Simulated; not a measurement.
# How long does r²SCAN take for OsGe2?

The system is a crystal of composition OsGe2. A relaxation of cell and atoms at the r²SCAN level (6 atoms, 12×12×6 k mesh) took 2.7 min, on 4 threads of an Arm Neoverse V2. Every run below took under ten minutes.

Starting cell: 6 atoms, space group C2/m, edges of 4.810, 4.810 and 7.753 Å, angles of 117.5°, 117.5° and 38°, 16.05 Å³ per atom. Relaxations of cell and atoms, run with an electronic-structure code. Settings: a 12×12×6 k mesh; no spin polarisation.
- PBE (plane waves to 420 eV with PAW): 5.0 min on 1 thread of an Arm Neoverse V1; relaxed volume 16.07 Å³/atom, no gap
- r²SCAN (plane waves to 500 eV with PAW): 2.7 min on 4 threads of an Arm Neoverse V2; relaxed volume 15.71 Å³/atom, no gap

No ratio is drawn from the two times, since the runs differ in hardware and settings.

The r²SCAN run was launched with `dft run input.yaml --threads 4 --pin off --max-ram 8192MiB --backend cpu --events-out ev --progress --plain --runs-dir out`.

Times are wall-clock times, each measured once on a shared host, where other jobs can slow it. The program was a development build of December 2026, and later builds may differ in speed. Results belong to these settings; their convergence is not shown here.
